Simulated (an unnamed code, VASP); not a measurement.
# The cost of calculations on KCuBi2S4

The system is a crystal of composition KCuBi2S4. A run at the HSE06 level (16 atoms, 4×4×2 k mesh) took 6.6 min in the unnamed code, on 6 threads of an Intel Xeon 6975P-C (Granite Rapids).

Cell: 16 atoms, space group Cmc2_1, edges of 7.199, 7.199 and 14.334 Å, angles of 90°, 90° and 147.6°, 24.91 Å³ per atom. Single points with forces, stress, DOS, Bader charges, populations and fields on a grid, run with the unnamed code. Settings: no spin polarisation. Each run used 6 threads of an Intel Xeon 6975P-C (Granite Rapids).

| Method | Basis | k mesh | Gap (eV) | Pressure (GPa) | Largest force (eV/Å) | Wall time | Notes |
| --- | --- | --- | --- | --- | --- | --- | --- |
| r²SCAN | PAW (an earlier set), 500 eV | 8×8×2 | 0.88 | 0.0 | 0.009 | 1.7 min | also bands on a path |
| HSE06 | PAW (an earlier set), 420 eV | 4×4×2 | 1.50 | −0.1 | 0.262 | 6.6 min | also bands on a path |
| PBE0 | PAW (an earlier set), 420 eV | 4×4×2 | 2.13 | −0.2 | 0.285 | 3.3 min |  |

No ratio to r²SCAN is drawn for HSE06 or PBE0, since the runs differ in settings.

Starting cell: 16 atoms, space group Cmc2_1, edges of 7.173, 7.173 and 14.259 Å, angles of 90°, 90° and 147.4°, 24.71 Å³ per atom. Relaxation of cell and atoms, run with the unnamed code. Settings: plane waves to 500 eV with PAW (an earlier set); a 6×6×2 k mesh; no spin polarisation. r²SCAN took 3.0 min on 6 threads of an Intel Xeon 6975P-C (Granite Rapids). Result: relaxed volume 24.91 Å³/atom, gap 0.88 eV.

Another cell: 16 atoms, space group Cmc2_1, edges of 4.071, 7.250 and 14.412 Å, angles of 90°, 90° and 73.7°, 25.52 Å³ per atom. Single point with forces and stress, run with VASP 6.6.1. Settings: plane waves to 520 eV with PAW (Bi_d, Cu, K_sv, S); an 8×8×3 k mesh; no spin polarisation; PBEsol with 1 MPI rank on an Intel Xeon (Emerald Rapids). Result: gap 0.60 eV, pressure −2.7 GPa, largest force 0.378 eV/Å.

The HSE06 run was launched with `dft run input.yaml --threads 6 --pin off --max-ram 14336MiB --backend cpu --events-out ev --progress --plain --runs-dir out`.

Times are wall-clock times, each measured once on a host shared with other jobs, which makes it rough. The times of the unnamed code are those of a development build of December 2026. Gaps are read on the k mesh, which can miss the band edges. Results belong to these settings; their convergence is not shown here.
